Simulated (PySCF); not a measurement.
# CH8AsB2N: results and run times by method

CH8AsB2N (SMILES CBB(N)[AsH2]) has 13 atoms, and is taken here as neutral and with spin multiplicity 1. A TDDFT calculation at the B3LYP/def2-SVPD level (182 basis functions) finished in 36 s in PySCF, on 1 thread of an Arm Neoverse N1. Every run below took under a minute.

Neighbour distances include: B–As 2.06 Å, B–N 1.38 Å, B–C 1.57 Å, B–B 1.54 Å. TDDFT calculation with polarisability, computed with PySCF 2.14.0 (with in-house routines). Settings: def2-SVPD (182 functions); density fitting. B3LYP (5 singlets and 2 triplets) took 36 s on 1 thread of an Arm Neoverse N1. Result: lowest singlet excitation 4.54 eV, HOMO–LUMO gap 5.54 eV.

The geometry is the same as above. NMR calculation with field gradients, run with PySCF 2.14.0 (with in-house routines). Settings: pcSseg-1 (149 functions); density fitting. PBE0 took 28 s on 1 thread of an Arm Neoverse N1. Result: mean C shielding 173.0 ppm, mean H shielding 27.33 ppm, HOMO–LUMO gap 6.01 eV.

Each time is the wall time of a single run on a host shared with other jobs, which makes it rough. Results belong to these settings; their convergence is not shown here.
